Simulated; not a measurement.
# How long does CCSD(T) take for CH4BGa?

CH4BGa has 7 atoms, and is taken here with a charge of +1 and with spin multiplicity 2. A run at the CCSD(T)/def2-TZVPP level (166 basis functions) finished in 72 s, on 2 threads of an Intel Xeon Platinum 8488C (Sapphire Rapids).

Neighbour distances: Ga–C 2.10 Å, B–C 1.50 Å, C–H 1.10 Å, B–H 1.20 Å. Single points, computed with an electronic-structure code. Settings: unrestricted. Each one ran with 2 threads of an Intel Xeon Platinum 8488C (Sapphire Rapids).

| Method | Basis | Energy (hartree) | Correlation energy (hartree) | Wall time | Notes |
| --- | --- | --- | --- | --- | --- |
| PBE-D4 | def2-TZVPP (166 functions) | −1989.51605 | – | 2.1 s |  |
| r²SCAN-D4 | def2-TZVPP (166 functions) | −1989.84937 | – | 4.4 s |  |
| B3LYP-D4 | def2-TZVPP (166 functions) | −1989.97917 | – | 3.3 s |  |
| PBE0-D4 | def2-TZVPP (166 functions) | −1989.56969 | – | 3.1 s |  |
| ωB97M-V | def2-TZVPP (166 functions) | −1989.76313 | – | 9.0 s |  |
| B2PLYP | def2-TZVPP (166 functions) | −1989.47845 | – | 6.5 s | 11 frozen orbitals |
| MP2 | def2-QZVPP (323 functions) | −1988.61196 | −0.69867 | 18 s | 11 frozen orbitals |
| CCSD(T) | def2-TZVPP (166 functions) | −1988.35395 | −0.48345 | 72 s | 11 frozen orbitals |

No ratio to PBE-D4/def2-TZVPP is drawn for the higher levels, because of different settings or searches for a lower state.

The CCSD(T)/def2-TZVPP run was launched with `dft run in.yaml --threads 2 --pin off --events-out ev --progress --plain --max-ram 4352MiB`.

Times are wall-clock times, each measured once on a shared host, where other jobs can slow it. The times of the program are those of a development build of December 2026. Unless noted, its times include a search for a lower state from other starts. The results hold for the settings shown, and need not be converged.
